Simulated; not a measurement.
How long does CCSD(T) take for C5H8OS?

C5H8OS (SMILES CC=C(S)C1CO1) has 15 atoms, and is taken here as neutral and with spin multiplicity 1. A run at the CCSD(T)/def2-SVP level (142 basis functions) finished in 2.7 min, on 2 threads of an AMD EPYC (Zen 3). Every run below took under five minutes.

Neighbour distances include: C–S 1.77 Å, C–O 1.41 to 1.42 Å, C–C 1.34 to 1.49 Å, S–H 1.35 Å. Single points, run with an electronic-structure code. Each run used 2 threads of an AMD EPYC (Zen 3).

Method   Basis                       Energy (hartree)  Correlation energy (hartree)  Wall time  Notes
MP2      def2-TZVPP (340 functions)  −667.67333        −1.24086                      73 s       11 frozen orbitals
CCSD(T)  def2-SVP (142 functions)    −667.08889        −1.09938                      2.7 min    11 frozen orbitals

No ratio is drawn from the two times, since the runs differ in settings.

Another geometry was used too. Neighbour distances include: C–S 1.78 Å, C–O 1.39 to 1.40 Å, C–C 1.33 to 1.49 Å, S–H 1.33 Å. Single point, computed with an electronic-structure code. Settings: def2-SVP (142 functions); no search from other starts. r²SCAN-D4 took 11 s on 2 threads of an AMD EPYC (Zen 3). Result: energy −668.18441 hartree, HOMO–LUMO gap 4.90 eV.

The CCSD(T)/def2-SVP run was launched with:
    dft run input.yaml --threads 2 --pin off --max-ram 5220MiB --events-out events.jsonl --progress --plain --runs-dir runs

Times are wall-clock times, each measured once on a shared host, where other jobs can slow it. The program was a development build of December 2026, and later builds may differ in speed. Unless noted, its times include a search for a lower state from other starts. Results belong to these settings; their convergence is not shown here.
